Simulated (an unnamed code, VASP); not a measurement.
# LuN at 6 levels of theory: results, times and hardware

The system is a slab of composition LuN. A run at the HSE06 level (2 atoms, 6×6×1 k mesh) needed 36 s in the unnamed code, on one NVIDIA H100 GPU and 2 threads of an AMD EPYC 7R13 (Zen 3).

Cell: 2 atoms, edges of 3.691, 3.691 and 24.600 Å, angles of 90°, 90° and 120°. Single points with forces and stress, run with the unnamed code. Settings: no spin polarisation.

| Method | Basis | k mesh | Gap (eV) | Wall time | Hardware | Notes |
| --- | --- | --- | --- | --- | --- | --- |
| PBE | PAW, 420 eV | 12×12×1 | 0.76 | 6.4 s | 2 threads, AMD EPYC 7R13 (Zen 3) | also bands on a path |
| r²SCAN | PAW, 500 eV | 12×12×1 | 1.11 | 10 s | 2 threads, AMD EPYC 7R13 (Zen 3) | also bands on a path |
| HSE06 | PAW, 420 eV | 6×6×1 | 1.82 | 36 s | 1 × NVIDIA H100 + 2 threads, AMD EPYC 7R13 (Zen 3) | also bands on a path and fields on a grid |
| LC-ωPBE | PAW, 420 eV | 6×6×1 | 6.60 | 59 s | 1 × NVIDIA H100 + 2 threads, AMD EPYC 7R13 (Zen 3) |  |
| PBE0 | PAW, 420 eV | 6×6×1 | 2.54 | 39 s | 1 × NVIDIA H100 + 2 threads, AMD EPYC 7R13 (Zen 3) | also bands on a path |

No ratio to PBE is drawn for the higher levels, since the runs differ in hardware or settings.

Another structure of this composition, at the start: 2 atoms, edges of 3.709, 3.709 and 24.600 Å, angles of 90°, 90° and 120°. Relaxations of the atoms and part of the cell, computed with the unnamed code. Further output: fields on a grid. Settings: a 12×12×1 k mesh; no spin polarisation. Each one ran with one NVIDIA H100 GPU and 2 threads of an AMD EPYC 7R13 (Zen 3).

| Method | Basis | Gap (eV) | Wall time |
| --- | --- | --- | --- |
| PBEsol | PAW, 420 eV | 0.80 | 28 s |
| r²SCAN | PAW, 500 eV | 1.11 | 17 s |

No ratio is drawn from the two times, since the runs differ in settings.

Cell: 2 atoms, edges of 3.691, 3.691 and 24.600 Å, angles of 90°, 90° and 120°. Single points with forces and stress, run with VASP 6.6.1. Settings: no spin polarisation.

| Method | Basis | k mesh | Gap (eV) | Hardware | Notes |
| --- | --- | --- | --- | --- | --- |
| PBE | PAW (Lu, N), 520 eV | 12×12×1 | 0.74 | 1 MPI rank, Intel Xeon Platinum 8488C (Sapphire Rapids) | also fields on a grid |
| r²SCAN | PAW (Lu, N), 580 eV | 12×12×1 | 1.09 | 1 MPI rank, Intel Xeon Platinum 8488C (Sapphire Rapids) | also fields on a grid |
| PBE0 | PAW (Lu, N), 520 eV | 6×6×1 | 2.53 | 1 MPI rank, Intel Xeon |  |

The starting cell is the same as just above. Relaxation of the atoms and part of the cell, run with the unnamed code. Further output: fields on a grid. Settings: plane waves to 420 eV with PAW; a 6×6×1 k mesh; no spin polarisation. HSE06 took 1.7 min on one NVIDIA H100 GPU and 2 threads of an AMD EPYC 7R13 (Zen 3). Result: gap 1.83 eV.

Each step of the PBE0 (VASP) run was launched with `mpirun -np 1 vasp_std > vasp.out`.

Each time is the wall time of a single run on a shared host, where other jobs can slow it. Other jobs may have used the GPU too. The times of the unnamed code are those of a development build of December 2026. Gaps lie between the cell's highest filled and lowest empty level on the k mesh. The results hold for the settings shown, and need not be converged.
